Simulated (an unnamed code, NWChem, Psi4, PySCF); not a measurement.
# Timings for CBrF: PBE, DSD-BLYP and more

CBrF (SMILES F[C]Br) has 3 atoms, and is taken here as neutral and with spin multiplicity 3, which need not be its ground state.

Neighbour distances: C–Br 1.81 Å, C–F 1.32 Å. Single points, computed with the unnamed code. Settings: STO-3G (28 functions); unrestricted. Each one ran with 1 thread of an Arm Neoverse V1.

| Method | Energy (hartree) | Correlation energy (hartree) | Wall time | Notes |
| --- | --- | --- | --- | --- |
| PBE | −2681.31017 | – | 2.3 s |  |
| revPBE | −2681.62922 | – | 2.3 s |  |
| r²SCAN | −2681.94594 | – | 6.6 s |  |
| HF | −2680.00511 | – | 0.28 s |  |
| B3LYP | −2681.86811 | – | 2.4 s |  |
| PBE0 | −2681.55586 | – | 2.2 s |  |
| ωB97M-V | −2681.99174 | – | 26 s |  |
| B2PLYP | −2681.40269 | – | 2.2 s | 11 frozen orbitals |
| MP2 | −2680.05725 | −0.05215 | 0.30 s | 11 frozen orbitals |
| RPA@PBE | −2680.11836 | −0.14462 | 2.4 s | 11 frozen orbitals |
| CCSD(T) | −2680.07620 | −0.07109 | 0.62 s | 11 frozen orbitals |
| CCSDT | −2680.07706 | −0.07196 | 1.7 s | 11 frozen orbitals |
| CCSDT(Q) | −2680.07707 | −0.07196 | 3.3 s | 11 frozen orbitals |
| full CI | −2680.07698 | – | 1.1 s | 11 frozen orbitals |

No ratio to PBE is drawn for the higher levels, because of different settings or searches for a lower state. CCSDT(Q) lies 0.87 millihartree below CCSD(T).

The geometry is the same as above. Single points, run with PySCF 2.14.0. Settings: STO-3G (28 functions); unrestricted. Each run used 1 thread of an Arm Neoverse V1.

| Method | Energy (hartree) | Correlation energy (hartree) | Dipole (D) | Notes |
| --- | --- | --- | --- | --- |
| PBE | −2681.31017 | – | 0.54 |  |
| r²SCAN | −2681.94587 | – | 0.41 |  |
| PBE0 | −2681.55586 | – | 0.37 |  |
| B2PLYP | −2681.40269 | – | – | 11 frozen orbitals |
| MP2 | −2680.05725 | −0.05215 | – | 11 frozen orbitals |
| CISD | −2680.07284 | −0.06774 | – | 11 frozen orbitals |
| CCSD(T) | −2680.07620 | −0.07109 | – | 11 frozen orbitals |
| CCSDT | −2680.07706 | −0.07196 | – | 11 frozen orbitals |

CCSDT lies 0.86 millihartree below CCSD(T).

The geometry is the same as above. Single points, computed with Psi4 1.11. Settings: unrestricted. Hardware for each run: 1 thread of an Intel Xeon 6975P-C (Granite Rapids).

| Method | Basis | Energy (hartree) | Correlation energy (hartree) | Dipole (D) | Notes |
| --- | --- | --- | --- | --- | --- |
| SVWN5 | def2-SVP (60 functions) | −2707.00014 | – | 0.81 |  |
| PBE0 | def2-SVP (60 functions) | −2711.09473 | – | 0.70 | also forces |
| DSD-BLYP | pcseg-3 (188 functions) | −2711.30605 | – | – | 11 frozen orbitals; density fitting; density fitting for correlation |
| MP2 | pcseg-1 (55 functions) | −2709.60760 | −0.38657 | – | 11 frozen orbitals |

No ratio to SVWN5/def2-SVP is drawn for PBE0/def2-SVP, DSD-BLYP/pcseg-3 or MP2/pcseg-1, since the runs differ in settings.

The geometry is the same as above. Single points with forces, run with NWChem 7.3.0. Settings: unrestricted. Hardware for each run: 1 thread of an AMD EPYC 7R43 (Zen 3).

| Method | Basis | Energy (hartree) | Correlation energy (hartree) | Dipole (D) | Notes |
| --- | --- | --- | --- | --- | --- |
| SVWN5 | def2-SVP (60 functions) | −2707.00014 | – | 0.81 |  |
| HF | def2-SVP (60 functions) | −2709.17246 | – | 0.86 |  |
| PBE0 | def2-SVP (60 functions) | −2711.09473 | – | 0.70 |  |
| MP2 | pcseg-1 (55 functions) | −2709.60760 | −0.38657 | – | 11 frozen orbitals |

The DSD-BLYP/pcseg-3 run was launched with `python run.py`.

Times are wall-clock times, each measured once on a shared host, where other jobs can slow it. The times of the unnamed code are those of a development build of December 2026. Unless noted, its times include a search for a lower state from other starts. The results hold for the settings shown, and need not be converged.
